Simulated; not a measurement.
# The cost of calculations on CH6ClInSn

CH6ClInSn has 10 atoms, and is taken here as neutral and with spin multiplicity 1. A run at the r²SCAN-D4/def2-SVP level (114 basis functions) needed 2.0 s, on 2 threads of an Intel Xeon Platinum 8488C (Sapphire Rapids).

Neighbour distances: In–Cl 2.72 Å, Sn–C 2.27 Å, Cl–H 1.28 Å, C–H 1.09 Å. No bond of normal length joins CH3Sn, InHCl, H and H, which come within 1.71 Å. Single points, run with an electronic-structure code. Hardware for each run: 2 threads of an Intel Xeon Platinum 8488C (Sapphire Rapids).

| Method | Basis | Energy (hartree) | HOMO–LUMO gap (eV) | Wall time | Notes |
| --- | --- | --- | --- | --- | --- |
| r²SCAN-D4 | def2-SVP (114 functions) | −906.23265 | 2.75 | 2.0 s | no search from other starts; core potential |
| HF | STO-3G (74 functions) | −12141.43983 | – | 1.2 s |  |

No cost ratio is given, since the runs differ in settings.

The r²SCAN-D4/def2-SVP run was launched with `dft run input.yaml --threads 2 --pin off --max-ram 4350MiB --events-out events.jsonl --progress --plain --runs-dir runs`.

Each time is the wall time of a single run on a host shared with other jobs, which makes it rough. The program was a development build of December 2026, and later builds may differ in speed. Unless noted, its times include a search for a lower state from other starts. Results belong to these settings; their convergence is not shown here.
